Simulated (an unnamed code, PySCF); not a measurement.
# What r²SCAN cost for C4H7NSi

C4H7NSi (SMILES C=C1CC=N[SiH2]1) has 13 atoms, and is taken here as neutral and with spin multiplicity 1. An NMR calculation at the PBE0/pcSseg-1 level (144 basis functions) finished in PySCF, on 1 thread of an Arm Neoverse V2.

Neighbour distances include: Si–N 1.75 Å, Si–C 1.90 Å, C–N 1.26 Å, C–C 1.32 to 1.51 Å. Single points, computed with the unnamed code. Each run used 2 threads of an Intel Xeon at 2.7 GHz.
- r²SCAN-D4 (def2-SVP, 123 functions; no search from other starts): 3.0 s; energy −500.44805 hartree
- HF (STO-3G, 41 functions): 0.43 s; energy −493.00641 hartree

No ratio is drawn from the two times, since the runs differ in settings.

Neighbour distances include: Si–N 1.75 Å, Si–C 1.90 Å, C–N 1.26 Å, C–C 1.32 to 1.51 Å. NMR calculation with field gradients and fields on a grid, run with PySCF 2.14.0 (with in-house routines). Settings: pcSseg-1 (144 functions); density fitting. Result: mean C shielding 55.0 ppm, mean H shielding 26.16 ppm, HOMO–LUMO gap 6.40 eV.

The r²SCAN-D4/def2-SVP run was launched with `dft run input.yaml --threads 2 --pin off --max-ram 4350MiB --events-out events.jsonl --progress --plain --runs-dir runs`.

Each time is the wall time of a single run on a shared host, where other jobs can slow it. The unnamed code was a development build of December 2026, and later builds may differ in speed. Unless noted, its times include a search for a lower state from other starts. The results hold for the settings shown, and need not be converged.
